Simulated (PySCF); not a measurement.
C5H2BF2NO at 2 levels of theory: results, times and hardware

C5H2BF2NO (SMILES N#Cc1ccc(B(F)F)o1) has 12 atoms, and is taken here as neutral and with spin multiplicity 1. An NMR calculation at the B3LYP/pcSseg-1 level (180 basis functions) took 21 s in PySCF, on 1 thread of an Arm Neoverse V2. Every run below took under a minute.

Neighbour distances include: C–O 1.34 to 1.35 Å, B–F 1.31 to 1.32 Å, C–N 1.15 Å, C–C 1.38 to 1.41 Å. NMR calculations, computed with PySCF 2.14.0 (with in-house routines). Settings: pcSseg-1 (180 functions); density fitting. Hardware for each run: 1 thread of an Arm Neoverse V2.

Method  Mean C shielding (ppm)  Mean H shielding (ppm)  HOMO–LUMO gap (eV)  Wall time  Notes
B3LYP   44.9                    24.32                   5.07                21 s
PBE0    50.3                    24.09                   5.46                24 s       also field gradients

No cost ratio is given, since the runs differ in settings.

Times are wall-clock times, each measured once on a host shared with other jobs, which makes it rough. Results belong to these settings; their convergence is not shown here.
